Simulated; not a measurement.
# Timings for GePNF2: r²SCAN, CCSD(T) and more

GePNF2 (SMILES [F][Ge]([F])=[N+]=[P-]) has 5 atoms, and is taken here as neutral and with spin multiplicity 1. A run at the CCSD(T)/def2-SVP level (92 basis functions) needed 6.6 s, on 1 thread of an Intel Xeon 6975P-C (Granite Rapids).

Neighbour distances: Ge–F 1.77 Å, Ge–N 2.36 Å, P–N 1.48 Å. Single points, run with an electronic-structure code. Hardware for each run: 1 thread of an Intel Xeon 6975P-C (Granite Rapids).

| Method | Basis | Energy (hartree) | Correlation energy (hartree) | Wall time | Notes |
| --- | --- | --- | --- | --- | --- |
| MP2 | def2-TZVPP (183 functions) | −2670.68427 | −1.08146 | 5.1 s | 17 frozen orbitals |
| CCSD(T) | def2-SVP (92 functions) | −2669.78958 | −0.90105 | 6.6 s | 17 frozen orbitals |

No cost ratio is given, since the runs differ in settings.

Another geometry was used too. Neighbour distances: Ge–F 1.86 Å, Ge–N 2.33 Å, P–N 1.46 Å. Single point, computed with an electronic-structure code. Settings: def2-SVP (92 functions); no search from other starts. r²SCAN-D4 took 1.3 s on 1 thread of an Intel Xeon 6975P-C (Granite Rapids). Result: energy −2672.11673 hartree, HOMO–LUMO gap 2.55 eV.

The CCSD(T)/def2-SVP run was launched with `dft run input.yaml --threads 1 --pin off --max-ram 2610MiB --events-out events.jsonl --progress --plain --runs-dir runs`.

Each time is the wall time of a single run on a host shared with other jobs, which makes it rough. The program was a development build of December 2026, and later builds may differ in speed. Unless noted, its times include a search for a lower state from other starts. Results belong to these settings; their convergence is not shown here.
